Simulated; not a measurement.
# The cost of calculations on Cd4H14S4

Cd4H14S4 has 22 atoms, and is taken here as neutral and with spin multiplicity 1. A run at the CCSD(T)/def2-SVP level (266 basis functions) finished in 19 s, on one NVIDIA H100 GPU and 2 threads of an AMD EPYC 7R13 (Zen 3), building on an earlier run. Every run below took under a minute.

Neighbour distances include: Cd–Cd 3.06 to 3.16 Å, Cd–S 2.54 to 3.07 Å, Cd–H 1.69 to 1.90 Å, S–H 1.36 to 1.45 Å. No bond of normal length joins Cd4H12S4 and H2, which come within 2.40 Å. Single points, computed with an electronic-structure code. Settings: no search from other starts; core potential; started from an earlier run. Each one ran with one NVIDIA H100 GPU and 2 threads of an AMD EPYC 7R13 (Zen 3).

| Method | Basis | Energy (hartree) | Correlation energy (hartree) | HOMO–LUMO gap (eV) | Dipole (D) | Wall time | Notes |
| --- | --- | --- | --- | --- | --- | --- | --- |
| PBE-D4 | def2-TZVP (392 functions) | −2271.60324 | – | 4.13 | – | 5.5 s |  |
| r²SCAN-D4 | def2-TZVP (392 functions) | −2272.41096 | – | 4.61 | – | 6.0 s |  |
| B3LYP-D4 | def2-TZVP (392 functions) | −2272.64104 | – | 5.57 | – | 2.6 s |  |
| LC-ωPBE | def2-TZVP (392 functions) | −2271.91686 | – | 10.55 | – | 3.3 s |  |
| PBE0-D4 | def2-TZVP (392 functions) | −2271.70288 | – | 6.02 | 3.19 | 10 s | also forces |
| MP2 | def2-TZVP (392 functions) | −2268.57407 | −2.87038 | – | – | 3.7 s | 20 frozen orbitals |
| RPA@PBE | def2-TZVP (392 functions) | −2269.71464 | −4.18233 | – | – | 6.5 s | 20 frozen orbitals |
| CCSD(T) | def2-SVP (266 functions) | −2267.29393 | −2.28226 | – | – | 19 s | 20 frozen orbitals |

No ratio to PBE-D4/def2-TZVP is drawn for the higher levels, because of different settings or a start from an earlier run.

The CCSD(T)/def2-SVP run was launched with `dft run in.yaml --threads 2 --pin off --events-out ev --progress --plain --max-ram 22528MiB --backend cuda --devices 0, --max-vram 18GiB`.

Each time is the wall time of a single run on a host shared with other jobs, which makes it rough. Other jobs may have used the GPU too. The times of the program are those of a development build of December 2026. Results belong to these settings; their convergence is not shown here.
